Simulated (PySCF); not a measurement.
# C5H7F: results and run times by method

C5H7F (SMILES FC12CCC1C2) has 13 atoms, and is taken here as neutral and with spin multiplicity 1. An NMR calculation at the B3LYP/pcSseg-1 level (137 basis functions) finished in 17 s in PySCF, on 1 thread of an Arm Neoverse N1.

Neighbour distances: C–F 1.35 Å, C–C 1.48 to 1.56 Å, C–H 1.09 to 1.10 Å. NMR calculations, computed with PySCF 2.14.0 (with in-house routines). Settings: pcSseg-1 (137 functions); density fitting. Hardware for each run: 1 thread of an Arm Neoverse N1.

| Method | Mean C shielding (ppm) | Mean H shielding (ppm) | HOMO–LUMO gap (eV) | Wall time |
| --- | --- | --- | --- | --- |
| LDA | 143.4 | 29.25 | 6.85 | 19 s |
| PBE | 143.3 | 29.65 | 6.82 | 25 s |
| B3LYP | 143.4 | 29.84 | 8.48 | 17 s |
| PBE0 | 149.7 | 29.71 | 9.02 | 19 s |
| ωB97X-D | 150.0 | 29.84 | 12.75 | 24 s |

With matching settings and hardware, PBE0 took about 0.76 times as long as PBE. A ratio under one can come from fewer iterations or a quieter host.

Times are wall-clock times, each measured once on a host shared with other jobs, which makes it rough. The results hold for the settings shown, and need not be converged.
